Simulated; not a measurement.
# Timings for C4H9NSi: r²SCAN, CCSD(T) and more

C4H9NSi (SMILES C[Si](C)(C)C#N) has 15 atoms, and is taken here as neutral and with spin multiplicity 1. A run at the CCSD(T)/def2-SVP level (133 basis functions) needed 22 s, on 2 threads of an Intel Xeon Platinum 8259CL (Cascade Lake). Every run below took under a minute.

Neighbour distances: Si–C 1.87 to 1.88 Å, C–N 1.16 Å, C–H 1.10 Å. Single points, run with an electronic-structure code. Hardware for each run: 2 threads of an Intel Xeon Platinum 8259CL (Cascade Lake).
- PBE0 (def2-SVPD, 196 functions; also forces): 7.8 s; energy −501.50152 hartree, HOMO–LUMO gap 9.07 eV, dipole 4.41 D
- MP2 (def2-TZVPP, 323 functions; 10 frozen orbitals): 14 s; energy −501.22530 hartree, correlation energy −0.99130 hartree
- CCSD(T) (def2-SVP, 133 functions; 10 frozen orbitals): 22 s; energy −500.78944 hartree, correlation energy −0.90071 hartree

No ratio to PBE0/def2-SVPD is drawn for MP2/def2-TZVPP or CCSD(T)/def2-SVP, since the runs differ in settings.

Another geometry was used too. Neighbour distances: Si–C 1.88 to 1.90 Å, C–N 1.15 Å, C–H 1.09 Å. Single point, computed with an electronic-structure code. Settings: def2-SVP (133 functions); no search from other starts. r²SCAN-D4 took 2.9 s on 2 threads of an Intel Xeon Platinum 8259CL (Cascade Lake). Result: energy −501.71141 hartree, HOMO–LUMO gap 7.44 eV.

The CCSD(T)/def2-SVP run was launched with `dft run input.yaml --threads 2 --pin off --max-ram 5220MiB --events-out events.jsonl --progress --plain --runs-dir runs`.

Each time is the wall time of a single run on a shared host, where other jobs can slow it. The times of the program are those of a development build of December 2026. Unless noted, its times include a search for a lower state from other starts. Results belong to these settings; their convergence is not shown here.
